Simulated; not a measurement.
# The cost of calculations on MoH

MoH has 2 atoms, and is taken here with a charge of +1 and with spin multiplicity 5, which need not be its ground state. A run at the full CI/def2-TZVP level (46 basis functions) finished in 8.6 min, on 1 thread of an Arm Neoverse V2. Every run below took under ten minutes.

Neighbour distances: Mo–H 1.67 Å. The geometry need not be a minimum. Single points, run with an electronic-structure code. Settings: core potential.

| Method | Basis | Energy (hartree) | Correlation energy (hartree) | Wall time | Hardware | Notes |
| --- | --- | --- | --- | --- | --- | --- |
| PBE | def2-TZVP (46 functions) | −68.42582 | – | 3.3 s | 1 thread, Arm Neoverse V2 | unrestricted |
| revPBE | def2-TZVP (46 functions) | −68.47116 | – | 3.3 s | 1 thread, Arm Neoverse V2 | unrestricted |
| r²SCAN | def2-TZVP (46 functions) | −68.44827 | – | 8.5 s | 1 thread, Arm Neoverse V2 | unrestricted |
| HF | def2-TZVP (46 functions) | −67.85651 | – | 0.57 s | 1 thread, Arm Neoverse V2 | unrestricted |
| B3LYP | def2-TZVP (46 functions) | −68.43715 | – | 1.4 s | 1 thread, Arm Neoverse V2 | unrestricted |
| HSE06 | def2-TZVP (46 functions) | −68.40695 | – | 1.2 s | 1 thread, Arm Neoverse V2 | unrestricted |
| ωB97M-V | def2-TZVP (46 functions) | −68.32248 | – | 17 s | 1 thread, Arm Neoverse V2 | unrestricted |
| B2PLYP | def2-TZVP (46 functions) | −68.23206 | – | 1.7 s | 1 thread, Arm Neoverse V2 | 4 frozen orbitals; unrestricted |
| MP2 | def2-TZVP (46 functions) | −68.13126 | −0.28318 | 0.99 s | 1 thread, Arm Neoverse V2 | no frozen orbitals; restricted open-shell |
| RPA@PBE | def2-TZVP (46 functions) | −68.01289 | −0.17220 | 5.5 s | 1 thread, Arm Neoverse V2 | 4 frozen orbitals; unrestricted |
| SC-NEVPT2(6,6) | def2-TZVP (46 functions) | −67.92653 | – | 1.6 s | 1 thread, Arm Neoverse V1 | frozen core; restricted open-shell |
| CCSD(T) | def2-TZVP (46 functions) | −67.94696 | −0.09044 | 2.1 s | 1 thread, Arm Neoverse V2 | 4 frozen orbitals; unrestricted |
| CCSD(T) | def2-QZVPP (111 functions) | −67.97364 | −0.11413 | 10 s | 1 × NVIDIA H100 + 2 threads, AMD EPYC 7R13 (Zen 3) | 4 frozen orbitals; unrestricted |
| CCSDT(Q) | def2-TZVP (46 functions) | −67.94758 | −0.09107 | 11 s | 1 thread, Arm Neoverse V2 | 4 frozen orbitals; unrestricted |
| full CI | def2-TZVP (46 functions) | −67.94482 | – | 8.6 min | 1 thread, Arm Neoverse V2 | 4 frozen orbitals; restricted open-shell |

No ratio to PBE/def2-TZVP is drawn for the higher levels, because of different hardware or settings or searches for a lower state. CCSDT(Q)/def2-TZVP lies 0.62 millihartree below CCSD(T)/def2-TZVP.

Another geometry was used too. Neighbour distances: Mo–H 1.70 Å. Single points, computed with an electronic-structure code. Settings: core potential.

| Method | Basis | Energy (hartree) | Correlation energy (hartree) | Wall time | Hardware | Notes |
| --- | --- | --- | --- | --- | --- | --- |
| PBE | def2-TZVPP (70 functions) | −68.42643 | – | 6.5 s | 1 thread, Arm Neoverse V2 | unrestricted |
| CCSDTQ | def2-TZVP (46 functions) | −67.94752 | −0.09056 | 10 s | 1 × NVIDIA H100 + 2 threads, AMD EPYC 7R13 (Zen 3) | 4 frozen orbitals; unrestricted |
| full CI | def2-TZVP (46 functions) | −67.94477 | – | 27 s | 1 × NVIDIA H100 + 2 threads, AMD EPYC 7R13 (Zen 3) | 4 frozen orbitals; restricted open-shell |

No ratio to PBE/def2-TZVPP is drawn for CCSDTQ/def2-TZVP or full CI/def2-TZVP, since the runs differ in hardware and settings.

The full CI/def2-TZVP (CPU) run was launched with `dft run in.yaml --threads 1 --pin off --events-out ev --progress --plain --max-ram 2393MiB`.

Times are wall-clock times, each measured once on a shared host, where other jobs can slow it. Other jobs may have used the GPU too. The program was a development build of December 2026, and later builds may differ in speed. Unless noted, its times include a search for a lower state from other starts. Results belong to these settings; their convergence is not shown here.
